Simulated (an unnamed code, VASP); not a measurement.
# The cost of calculations on Ru4B

The system is a crystal of composition Ru4B. A run at the r²SCAN level (5 atoms, 8×8×12 k mesh) needed 11 min in VASP, with 1 MPI rank on an Intel Xeon.

Starting cell: 5 atoms, space group Cmmm, edges of 4.707, 4.707 and 2.747 Å, angles of 90°, 90° and 100.4°, 11.97 Å³ per atom. Relaxation of cell and atoms, computed with the unnamed code. Settings: plane waves to 420 eV with PAW; a 4×4×6 k mesh; no spin polarisation; PBE. Result: relaxed volume 12.62 Å³/atom, no gap.

Another cell: 5 atoms, space group Cmmm, edges of 4.878, 4.878 and 2.796 Å, angles of 90°, 90° and 108.7°, 12.60 Å³ per atom. Single point with forces and stress, computed with VASP 6.6.1. Settings: plane waves to 550 eV with PAW (B, Ru_pv); an 8×8×12 k mesh; no spin polarisation. r²SCAN took 11 min with 1 MPI rank on an Intel Xeon. Result: no gap, pressure −4.4 GPa, largest force 0.059 eV/Å.

The time of r²SCAN includes a first step with PBE, which took 2.7 min.

Each step of the r²SCAN run was launched with `mpirun -np 1 vasp_std > vasp.out`.

Each time is the wall time of a single run on a host shared with other jobs, which makes it rough. The unnamed code was a development build of December 2026. The results hold for the settings shown, and need not be converged.
